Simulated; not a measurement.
# Timings for C6H12O2: BLYP, CCSD(T) and more

C6H12O2 (SMILES CC(C)OCC1CO1) has 20 atoms, and is taken here as neutral and with spin multiplicity 1. A run at the CCSD(T)/def2-TZVPP level (416 basis functions) needed 21 s, on one NVIDIA H100 GPU and 2 threads of an AMD EPYC 7R13 (Zen 3). Every run below took under a minute.

Neighbour distances: C–O 1.40 to 1.42 Å, C–C 1.46 to 1.52 Å, C–H 1.09 to 1.10 Å. Single points, run with an electronic-structure code. Each one ran with one NVIDIA H100 GPU and 2 threads of an AMD EPYC 7R13 (Zen 3).

| Method | Basis | Energy (hartree) | Correlation energy (hartree) | HOMO–LUMO gap (eV) | Dipole (D) | Wall time | Notes |
| --- | --- | --- | --- | --- | --- | --- | --- |
| BLYP-D4 | def2-TZVPP (416 functions) | −386.28121 | – | 6.00 | – | 2.2 s |  |
| revPBE-D4 | def2-TZVPP (416 functions) | −386.33569 | – | 6.11 | – | 2.3 s |  |
| B97M-V | def2-TZVPP (416 functions) | −386.37273 | – | 6.70 | – | 3.5 s |  |
| r²SCAN-D4 | def2-TZVPP (416 functions) | −386.19275 | – | 7.00 | 2.05 | 3.0 s | also forces |
| HSE06-D4 | def2-TZVPP (416 functions) | −385.95096 | – | 7.68 | – | 3.1 s |  |
| PBE0-D4 | def2-TZVPP (416 functions) | −385.97323 | – | 8.46 | – | 2.3 s |  |
| r²SCAN0-D4 | def2-TZVPP (416 functions) | −386.15013 | – | 9.12 | – | 2.2 s |  |
| PBE-QIDH | def2-TZVPP (416 functions) | −385.90682 | – | – | – | 3.4 s | 8 frozen orbitals |
| MP2 | def2-QZVPP (816 functions) | −385.63121 | −1.60087 | – | – | 6.0 s | 8 frozen orbitals |
| RPA@PBE | def2-TZVPP (416 functions) | −386.35202 | −2.42361 | – | – | 3.4 s | 8 frozen orbitals |
| CCSD(T) | def2-TZVPP (416 functions) | −385.63271 | −1.62019 | – | – | 21 s | 8 frozen orbitals |

No ratio to BLYP-D4/def2-TZVPP is drawn for the higher levels, because of different settings or a GPU on a shared host.

The CCSD(T)/def2-TZVPP run was launched with `dft run in.yaml --threads 2 --pin off --events-out ev --progress --plain --max-ram 20480MiB --backend cuda --devices 0, --max-vram 18GiB`.

Each time is the wall time of a single run on a host shared with other jobs, which makes it rough. Other jobs may have used the GPU too. The times of the program are those of a development build of December 2026. Unless noted, its times include a search for a lower state from other starts. Results belong to these settings; their convergence is not shown here.
